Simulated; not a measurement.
# The cost of calculations on C3H3GaS

C3H3GaS has 8 atoms, and is taken here as neutral and with spin multiplicity 1. A run at the r²SCAN-D4/def2-SVP level (107 basis functions) needed 2.3 s, on 2 threads of an Arm Neoverse V2. Every run below took under ten seconds.

Neighbour distances include: Ga–S 2.50 Å, Ga–C 2.20 Å, C–S 1.68 Å, C–C 1.34 to 1.44 Å. Single points, run with an electronic-structure code. Each run used 2 threads of an Arm Neoverse V2.
- r²SCAN-D4 (def2-SVP, 107 functions; no search from other starts): 2.3 s; energy −2438.55615 hartree
- HF (STO-3G, 45 functions): 1.1 s; energy −2407.86523 hartree

No ratio is drawn from the two times, since the runs differ in settings.

The r²SCAN-D4/def2-SVP run was launched with `dft run input.yaml --threads 2 --pin off --max-ram 4350MiB --events-out events.jsonl --progress --plain --runs-dir runs`.

Times are wall-clock times, each measured once on a shared host, where other jobs can slow it. The times of the program are those of a development build of December 2026. Unless noted, its times include a search for a lower state from other starts. The results hold for the settings shown, and need not be converged.
